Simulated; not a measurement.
# Ge3Se at 7 levels of theory: results, times and hardware

Ge3Se has 4 atoms, and is taken here as neutral and with spin multiplicity 5, which need not be its ground state. A run at the MP2/def2-TZVP level (192 basis functions) finished in 10 s, on 4 threads of an Arm Neoverse V1, building on an earlier run. Every run below took under a minute.

Neighbour distances: Ge–Se 2.45 to 2.58 Å, Ge–Ge 2.79 Å. Single points, computed with an electronic-structure code. Settings: unrestricted; no search from other starts. Each run used 4 threads of an Arm Neoverse V1.

| Method | Basis | Energy (hartree) | Correlation energy (hartree) | Wall time | Notes |
| --- | --- | --- | --- | --- | --- |
| PBE-D4 | def2-TZVP (192 functions) | −8631.27027 | – | 5.5 s | started from an earlier run |
| r²SCAN-D4 | def2-TZVP (192 functions) | −8632.51297 | – | 12 s | started from an earlier run |
| HF | STO-3G (72 functions) | −8528.73142 | – | 0.90 s |  |
| PBE0-D4 | def2-TZVP (192 functions) | −8631.49126 | – | 11 s | started from an earlier run |
| r²SCANh-D4 | def2-TZVP (192 functions) | −8632.48545 | – | 16 s | started from an earlier run |
| ωB97X-V | def2-TZVP (192 functions) | −8631.72065 | – | 22 s | started from an earlier run |
| MP2 | def2-TZVP (192 functions) | −8626.85272 | −0.89973 | 10 s | 36 frozen orbitals; started from an earlier run |

No ratio to PBE-D4/def2-TZVP is drawn for the higher levels, because of a start from an earlier run.

The MP2/def2-TZVP run was launched with `dft run in.yaml --threads 4 --pin off --events-out ev --progress --plain --max-ram 4787MiB`.

Times are wall-clock times, each measured once on a shared host, where other jobs can slow it. The program was a development build of December 2026, and later builds may differ in speed. The results hold for the settings shown, and need not be converged.
